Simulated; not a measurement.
# The cost of calculations on Si47C49

The system is a supercell of composition Si47C49. A run at the HSE06 level (96 atoms, 1×1×1 shifted k mesh) needed 12 s, on one NVIDIA H100 GPU and 4 threads of an AMD EPYC 7R13 (Zen 3), building on an earlier run.

Cell: 96 atoms, edges of 10.718, 10.718 and 10.129 Å, angles of 90°, 90° and 120°, 10.50 Å³ per atom. Single points with forces, run with an electronic-structure code. Settings: no spin polarisation. Hardware for each run: one NVIDIA H100 GPU and 4 threads of an AMD EPYC 7R13 (Zen 3).

| Method | Basis | k mesh | Gap (eV) | Largest force (eV/Å) | Wall time | Notes |
| --- | --- | --- | --- | --- | --- | --- |
| PBE | PAW (an earlier set), 420 eV | 2×2×2 shifted | 2.71 | 0.049 | 5.2 s | started from an earlier run; also populations and analysis of states |
| r²SCAN | PAW (an earlier set), 500 eV | 1×1×1 shifted | 3.35 | 0.258 | 5.5 s |  |
| HSE06 | PAW (an earlier set), 420 eV | 1×1×1 shifted | 3.92 | 0.056 | 12 s | started from an earlier run; also populations and analysis of states |

No ratio to PBE is drawn for r²SCAN or HSE06, since the runs differ in settings.

Each time is the wall time of a single run on a shared host, where other jobs can slow it. Other jobs may have used the GPU too. The program was a development build of December 2026, and later builds may differ in speed. Gaps lie between the cell's highest filled and lowest empty level on the k mesh. Results belong to these settings; their convergence is not shown here.
